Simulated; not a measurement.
# Zr32SiO63 at 2 levels of theory: results, times and hardware

The system is a supercell of composition Zr32SiO63. A run at the HSE06 level (96 atoms, 1×1×1 shifted k mesh) took 33 s, on one NVIDIA GB200 GPU and 8 threads of an Arm Neoverse V2. Every run below took under a minute.

Cell: 96 atoms, edges of 10.256, 10.423 and 10.590 Å, angles of 90°, 99.6° and 90°, 11.63 Å³ per atom. Single point with forces, populations and analysis of states, computed with an electronic-structure code. Settings: plane waves to 420 eV with PAW; a 1×1×1 shifted k mesh; no spin polarisation; symmetry off. HSE06 took 33 s on one NVIDIA GB200 GPU and 8 threads of an Arm Neoverse V2. Result: gap 1.95 eV, largest force 0.284 eV/Å.

Starting cell: 96 atoms, edges of 10.256, 10.423 and 10.590 Å, angles of 90°, 99.6° and 90°, 11.63 Å³ per atom. Its atoms' positions may differ from those above. Relaxation of the atoms, run with an electronic-structure code. Further output: populations. Settings: plane waves to 420 eV with PAW; a 1×1×1 shifted k mesh; no spin polarisation; symmetry off. PBEsol took 18 s on one NVIDIA GB200 GPU and 8 threads of an Arm Neoverse V2. Result: gap 1.04 eV.

The HSE06 run was launched with `dft run in.yaml --threads 8 --pin off --max-ram 118750MiB --runs-dir r --events-out ev --progress --plain --backend cuda --devices 0, --max-vram 170GiB`.

Each time is the wall time of a single run on a shared host, where other jobs can slow it. Other jobs may have used the GPU too. The times of the program are those of a development build of December 2026. Gaps lie between the cell's highest filled and lowest empty level on the k mesh. The results hold for the settings shown, and need not be converged.
